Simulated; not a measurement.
# What HF and r²SCAN cost for C2H4AlSi

C2H4AlSi (SMILES [AlH2][C]#C[SiH2]) has 8 atoms, and is taken here as neutral and with spin multiplicity 2. A run at the r²SCAN-D4/def2-SVP level (84 basis functions) took 3.9 s, on 2 threads of an Intel Xeon at 2.5 GHz (Skylake/Cascade Lake).

Neighbour distances include: Si–C 1.79 Å, Al–C 1.93 Å, C–C 1.24 Å, Si–H 1.45 Å. Single points, computed with an electronic-structure code. Settings: unrestricted. Each one ran with 2 threads of an Intel Xeon at 2.5 GHz (Skylake/Cascade Lake).
- r²SCAN-D4 (def2-SVP, 84 functions; no search from other starts): 3.9 s; energy −610.09091 hartree
- HF (STO-3G, 32 functions): 0.60 s; energy −601.63347 hartree

No ratio is drawn from the two times, since the runs differ in settings. ⟨S²⟩ of the unrestricted determinant reaches 1.21, against 0.75 for a pure spin state.

The r²SCAN-D4/def2-SVP run was launched with `dft run input.yaml --threads 2 --pin off --max-ram 4350MiB --events-out events.jsonl --progress --plain --runs-dir runs`.

Times are wall-clock times, each measured once on a host shared with other jobs, which makes it rough. The times of the program are those of a development build of December 2026. Unless noted, its times include a search for a lower state from other starts. Results belong to these settings; their convergence is not shown here.
